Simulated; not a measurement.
# Timings for C3H3F3: HF, ωB97M-V and more

C3H3F3 has 9 atoms, and is taken here with a charge of −1 and with spin multiplicity 2. A run at the ωB97M-V/6-31++G** level (126 basis functions) finished in 34 s, on 4 threads of an Arm Neoverse V1. Every run below took under a minute.

Neighbour distances: C–F 1.34 Å, C–C 1.32 to 1.49 Å, C–H 1.08 Å. Single points, computed with an electronic-structure code. Settings: unrestricted. Each one ran with 4 threads of an Arm Neoverse V1.

| Method | Basis | Energy (hartree) | Wall time | Notes |
| --- | --- | --- | --- | --- |
| HF | pcseg-2 (222 functions) | −413.73781 | 35 s | also forces |
| revPBE0-D4 | def2-SVPD (153 functions) | −415.11764 | 5.0 s |  |
| ωB97M-V | 6-31++G** (126 functions) | −415.50729 | 34 s | no search from other starts; also forces |

No ratio to HF/pcseg-2 is drawn for revPBE0-D4/def2-SVPD or ωB97M-V/6-31++G**, since the runs differ in settings.

The ωB97M-V/6-31++G** run was launched with `dft run in.yaml --threads 4 --pin off --events-out ev --progress --plain --max-ram 10444MiB`.

Times are wall-clock times, each measured once on a shared host, where other jobs can slow it. The program was a development build of December 2026, and later builds may differ in speed. Unless noted, its times include a search for a lower state from other starts. Results belong to these settings; their convergence is not shown here.
